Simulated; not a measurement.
CH7AlOSSi at 8 levels of theory: results, times and hardware

CH7AlOSSi (SMILES C[S][Al]([OH])[SiH3]) has 12 atoms, and is taken here as neutral and with spin multiplicity 1. A run at the CCSD(T)/def2-TZVPP level (286 basis functions) took 3.1 min, on 4 threads of an Arm Neoverse V2.

Neighbour distances include: Al–S 2.18 Å, Al–Si 2.44 Å, C–S 1.82 Å, Al–O 1.69 Å. Single points, computed with an electronic-structure code. Each one ran with 4 threads of an Arm Neoverse V2.

Method     Basis                       Energy (hartree)  Correlation energy (hartree)  HOMO–LUMO gap (eV)  Dipole (D)  Wall time  Notes
PBE-D4     def2-TZVPP (286 functions)  −1047.23940       –                             4.18                0.96        2.9 s      also forces
r²SCAN-D4  def2-TZVPP (286 functions)  −1047.69091       –                             4.64                0.99        5.5 s      also forces
PBE0-D4    def2-TZVPP (286 functions)  −1047.33232       –                             6.10                –           3.9 s
ωB97M-V    def2-TZVPP (286 functions)  −1047.71494       –                             9.96                0.91        13 s       also forces
ωB97X-V    def2-TZVPP (286 functions)  −1047.64825       –                             10.35               –           9.5 s
B2PLYP     def2-TZVPP (286 functions)  −1047.37727       –                             –                   –           6.5 s      17 frozen orbitals
MP2        def2-QZVPP (534 functions)  −1046.26031       −0.85957                      –                   –           25 s       17 frozen orbitals
CCSD(T)    def2-TZVPP (286 functions)  −1046.25786       −0.88990                      –                   –           3.1 min    17 frozen orbitals

With matching settings and hardware, r²SCAN-D4/def2-TZVPP took about 1.9 times as long as PBE-D4/def2-TZVPP, and ωB97M-V/def2-TZVPP about 4.6 times. No ratio to PBE-D4/def2-TZVPP is drawn for the other higher levels, since the runs differ in settings.

The CCSD(T)/def2-TZVPP run was launched with:
    dft run in.yaml --threads 4 --pin off --events-out ev --progress --plain --max-ram 10444MiB

Each time is the wall time of a single run on a host shared with other jobs, which makes it rough. The program was a development build of December 2026, and later builds may differ in speed. Unless noted, its times include a search for a lower state from other starts. The results hold for the settings shown, and need not be converged.
